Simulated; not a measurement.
# Timings for B2SiH4F: HF and r²SCAN

B2SiH4F (SMILES BB(F)[SiH2]) has 8 atoms, and is taken here as neutral and with spin multiplicity 2. A run at the r²SCAN-D4/def2-SVP level (80 basis functions) needed 4.5 s, on 1 thread of an Arm Neoverse V1.

Neighbour distances include: B–Si 1.92 Å, B–F 1.37 Å, B–B 1.65 Å, Si–H 1.47 Å. Single points, computed with an electronic-structure code. Settings: unrestricted. Each run used 1 thread of an Arm Neoverse V1.

| Method | Basis | Energy (hartree) | Wall time | Notes |
| --- | --- | --- | --- | --- |
| r²SCAN-D4 | def2-SVP (80 functions) | −441.06442 | 4.5 s | no search from other starts |
| HF | STO-3G (28 functions) | −434.65188 | 0.24 s |  |

No ratio is drawn from the two times, since the runs differ in settings.

The r²SCAN-D4/def2-SVP run was launched with `dft run input.yaml --threads 1 --pin off --max-ram 2610MiB --events-out events.jsonl --progress --plain --runs-dir runs`.

Times are wall-clock times, each measured once on a host shared with other jobs, which makes it rough. The times of the program are those of a development build of December 2026. Unless noted, its times include a search for a lower state from other starts. Results belong to these settings; their convergence is not shown here.
